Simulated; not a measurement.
# Timings for NaGeH2O: PBE, CCSD(T) and more

NaGeH2O has 5 atoms, and is taken here with a charge of +1 and with spin multiplicity 1. A run at the CCSD(T)/def2-TZVPP level (139 basis functions) took 31 s, on 2 threads of an Arm Neoverse V1.

Neighbour distances include: Na–Ge 3.26 Å, Ge–O 1.84 Å, Na–O 2.21 Å, Ge–H 1.64 Å. Single points, computed with an electronic-structure code. Settings: def2-TZVPP (139 functions). Hardware for each run: 2 threads of an Arm Neoverse V1.
- PBE-D4: 1.8 s; energy −2315.07858 hartree
- r²SCAN-D4: 4.1 s; energy −2315.51008 hartree
- B3LYP-D4: 2.6 s; energy −2315.65561 hartree
- PBE0-D4: 2.5 s; energy −2315.14266 hartree, HOMO–LUMO gap 4.89 eV
- ωB97M-V: 10 s; energy −2315.43585 hartree
- CCSD(T) (11 frozen orbitals): 31 s; energy −2313.81176 hartree, correlation energy −0.67311 hartree

At the same numerical settings on the same kind of machine, r²SCAN-D4 took about 2.3 times as long as PBE-D4, ωB97M-V about 5.7 times and CCSD(T) about 17 times.

The CCSD(T) run was launched with `dft run in.yaml --threads 2 --pin off --events-out ev --progress --plain --max-ram 4352MiB`.

Each time is the wall time of a single run on a shared host, where other jobs can slow it. The program was a development build of December 2026, and later builds may differ in speed. Unless noted, its times include a search for a lower state from other starts. Results belong to these settings; their convergence is not shown here.
